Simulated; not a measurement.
What HF and r²SCAN cost for C4H8Cl

C4H8Cl (SMILES CC(C)[CH]Cl) has 13 atoms, and is taken here as neutral and with spin multiplicity 2. A run at the r²SCAN-D4/def2-SVP level (114 basis functions) finished in 5.7 s, on 2 threads of an Intel Xeon at 2.5 GHz (Skylake/Cascade Lake).

Neighbour distances: C–Cl 1.69 Å, C–C 1.48 to 1.54 Å, C–H 1.07 to 1.09 Å. Single points, run with an electronic-structure code. Settings: unrestricted. Each one ran with 2 threads of an Intel Xeon at 2.5 GHz (Skylake/Cascade Lake).

Method     Basis                     Energy (hartree)  Wall time  Notes
r²SCAN-D4  def2-SVP (114 functions)  −616.99988        5.7 s      no search from other starts
HF         STO-3G (37 functions)     −608.82296        0.58 s

No ratio is drawn from the two times, since the runs differ in settings.

The r²SCAN-D4/def2-SVP run was launched with:
    dft run input.yaml --threads 2 --pin off --max-ram 4350MiB --events-out events.jsonl --progress --plain --runs-dir runs

Each time is the wall time of a single run on a host shared with other jobs, which makes it rough. The times of the program are those of a development build of December 2026. Unless noted, its times include a search for a lower state from other starts. The results hold for the settings shown, and need not be converged.
